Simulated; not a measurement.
What PBE and r²SCAN cost for LaTa2GeN3

The system is a periodic cell of composition LaTa2GeN3. A run at the r²SCAN level (7 atoms, 8×8×8 k mesh) finished in 3.1 min, on 1 thread of an Intel Xeon 6975P-C (Granite Rapids). Every run below took under five minutes.

Cell: 7 atoms, space group P1, edges of 5.307, 5.728 and 6.207 Å, angles of 114°, 94.7° and 113.6°, 21.57 Å³ per atom. Single points with forces and stress, computed with an electronic-structure code. Settings: no spin polarisation. Hardware for each run: 1 thread of an Intel Xeon 6975P-C (Granite Rapids).

Method  Basis        k mesh  Gap (eV)  Pressure (GPa)  Largest force (eV/Å)  Wall time
PBE     PAW, 420 eV  4×4×4   0.63      0.0             0.004                 14 s
r²SCAN  PAW, 500 eV  8×8×8   0.74      −1.9            0.367                 3.1 min

No cost ratio is given, since the runs differ in settings.

The r²SCAN run was launched with:
    dft run input.yaml --threads 1 --pin off --max-ram 2560MiB --backend cpu --events-out ev --progress --plain --runs-dir out

Times are wall-clock times, each measured once on a shared host, where other jobs can slow it. The times of the program are those of a development build of December 2026. Gaps are read on the k mesh, which can miss the band edges. The results hold for the settings shown, and need not be converged.
